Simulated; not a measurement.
# What HF and r²SCAN cost for C6H6BCl

C6H6BCl (SMILES C=CC1=CC=C(Cl)B1) has 14 atoms, and is taken here as neutral and with spin multiplicity 1. A run at the r²SCAN-D4/def2-SVP level (146 basis functions) needed 6.0 s, on 2 threads of an Intel Xeon at 2.5 GHz (Skylake/Cascade Lake).

Neighbour distances include: C–Cl 1.72 Å, C–C 1.33 to 1.47 Å, B–C 1.58 to 1.59 Å, C–H 1.08 Å. Single points, computed with an electronic-structure code. Each one ran with 2 threads of an Intel Xeon at 2.5 GHz (Skylake/Cascade Lake).

| Method | Basis | Energy (hartree) | HOMO–LUMO gap (eV) | Wall time | Notes |
| --- | --- | --- | --- | --- | --- |
| r²SCAN-D4 | def2-SVP (146 functions) | −716.69765 | 1.21 | 6.0 s | no search from other starts |
| HF | STO-3G (50 functions) | −706.76592 | – | 1.0 s |  |

No ratio is drawn from the two times, since the runs differ in settings.

The r²SCAN-D4/def2-SVP run was launched with `dft run input.yaml --threads 2 --pin off --max-ram 5220MiB --events-out events.jsonl --progress --plain --runs-dir runs`.

Times are wall-clock times, each measured once on a host shared with other jobs, which makes it rough. The times of the program are those of a development build of December 2026. Unless noted, its times include a search for a lower state from other starts. The results hold for the settings shown, and need not be converged.
